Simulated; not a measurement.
# C3H11OPSi2 at 3 levels of theory: results, times and hardware

C3H11OPSi2 (SMILES P[SiH]1CCC[SiH2]O1) has 18 atoms, and is taken here as neutral and with spin multiplicity 1. A run at the CCSD(T)/def2-SVP level (165 basis functions) took 36 s, on 4 threads of an Arm Neoverse V2.

Neighbour distances include: Si–P 2.27 Å, Si–O 1.67 Å, Si–C 1.88 Å, C–C 1.54 Å. Single points, computed with an electronic-structure code. Each run used 4 threads of an Arm Neoverse V2.
- MP2 (def2-TZVPP, 404 functions; 19 frozen orbitals): 11 s; energy −1114.85226 hartree, correlation energy −1.14955 hartree
- CCSD(T) (def2-SVP, 165 functions; 19 frozen orbitals): 36 s; energy −1114.18447 hartree, correlation energy −1.03704 hartree

No ratio is drawn from the two times, since the runs differ in settings.

Another geometry was used too. Neighbour distances include: Si–P 2.24 Å, Si–O 1.63 Å, Si–C 1.90 to 1.91 Å, C–C 1.53 Å. Single point, run with an electronic-structure code. Settings: def2-SVP (165 functions); no search from other starts. r²SCAN-D4 took 2.3 s on 4 threads of an Arm Neoverse V2. Result: energy −1115.97380 hartree.

The CCSD(T)/def2-SVP run was launched with `dft run input.yaml --threads 4 --pin off --max-ram 7830MiB --events-out events.jsonl --progress --plain --runs-dir runs`.

Times are wall-clock times, each measured once on a host shared with other jobs, which makes it rough. The program was a development build of December 2026, and later builds may differ in speed. Unless noted, its times include a search for a lower state from other starts. Results belong to these settings; their convergence is not shown here.
